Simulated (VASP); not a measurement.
# Timings for NaAlBr4: LDA and r²SCAN

The system is a periodic cell of composition NaAlBr4. A run at the r²SCAN level (24 atoms, 2×4×4 k mesh) took 5.1 min in VASP, on one NVIDIA H100 GPU and 4 MPI ranks on an AMD EPYC 7R13 (Zen 3). Every run below took under ten minutes.

Cell: 24 atoms, space group Pnma, edges of 13.810, 7.522 and 7.524 Å, angles of 90°, 32.57 Å³ per atom. Single points with forces, stress and field gradients, computed with VASP 6.6.1. Settings: a 2×4×4 k mesh; no spin polarisation. Each one ran with one NVIDIA H100 GPU and 4 MPI ranks on an AMD EPYC 7R13 (Zen 3).

| Method | Basis | Gap (eV) | Pressure (GPa) | Largest force (eV/Å) | Wall time |
| --- | --- | --- | --- | --- | --- |
| LDA | PAW (Al, Br, Na_pv), 400 eV | 3.94 | −1.3 | 0.071 | 2.5 min |
| r²SCAN | PAW (Al, Br, Na_pv), 440 eV | 4.99 | 0.0 | 0.021 | 5.1 min |

No ratio is drawn from the two times, since the runs differ in settings. The time of r²SCAN includes a first step with PBE, which took 2.2 min. A busy host probably lengthened the runs of LDA and r²SCAN.

Each step of the r²SCAN run was launched with `mpirun -np 4 vasp_std > vasp.out`.

Times are wall-clock times, each measured once on a host shared with other jobs, which makes it rough. Other jobs may have used the GPU too. Gaps are read on the k mesh, which can miss the band edges. The results hold for the settings shown, and need not be converged.
